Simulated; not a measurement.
# Sn2H: results and run times by method

Sn2H has 3 atoms, and is taken here as neutral and with spin multiplicity 2. A run at the CCSD(T)/def2-TZVPP level (114 basis functions) took 14 s, on 4 threads of an Arm Neoverse V1, building on an earlier run. Every run below took under a minute.

Neighbour distances: Sn–Sn 2.74 Å, Sn–H 1.97 Å. Single points, run with an electronic-structure code. Settings: unrestricted. Hardware for each run: 4 threads of an Arm Neoverse V1.

| Method | Basis | Energy (hartree) | Correlation energy (hartree) | Dipole (D) | Wall time | Notes |
| --- | --- | --- | --- | --- | --- | --- |
| BLYP-D4 | def2-TZVP (106 functions) | −429.10555 | – | – | 3.2 s | no search from other starts; core potential; started from an earlier run |
| PBE-D4 | def2-TZVP (106 functions) | −429.19505 | – | – | 3.1 s | no search from other starts; core potential; started from an earlier run |
| B97M-V | def2-TZVP (106 functions) | −429.18363 | – | – | 14 s | no search from other starts; core potential; started from an earlier run |
| r²SCAN-D4 | def2-TZVP (106 functions) | −429.35220 | – | 0.73 | 6.5 s | no search from other starts; core potential; started from an earlier run; also forces |
| HF | STO-3G (55 functions) | −11927.05445 | – | – | 3.4 s | no search from other starts |
| HSE06-D4 | def2-TZVP (106 functions) | −429.20286 | – | – | 2.6 s | no search from other starts; core potential; started from an earlier run |
| PBE0-D4 | def2-TZVP (106 functions) | −429.20556 | – | – | 11 s | core potential; started from an earlier run |
| MP2 | def2-TZVP (106 functions) | −427.88069 | −0.60587 | – | 2.5 s | 8 frozen orbitals; no search from other starts; core potential; started from an earlier run |
| RPA@PBE | def2-TZVP (106 functions) | −428.08615 | −0.84308 | – | 3.3 s | 8 frozen orbitals; no search from other starts; core potential; started from an earlier run |
| CCSD(T) | def2-TZVPP (114 functions) | −427.89668 | −0.62148 | – | 14 s | 8 frozen orbitals; no search from other starts; core potential; started from an earlier run |

No ratio to PBE-D4/def2-TZVP is drawn for the higher levels, because of different settings or a start from an earlier run. A busy host probably lengthened the runs of HF/STO-3G and MP2/def2-TZVP.

The CCSD(T)/def2-TZVPP run was launched with `dft run in.yaml --threads 4 --pin off --events-out ev --progress --plain --max-ram 3916MiB`.

Times are wall-clock times, each measured once on a host shared with other jobs, which makes it rough. The times of the program are those of a development build of December 2026. Unless noted, its times include a search for a lower state from other starts. The results hold for the settings shown, and need not be converged.
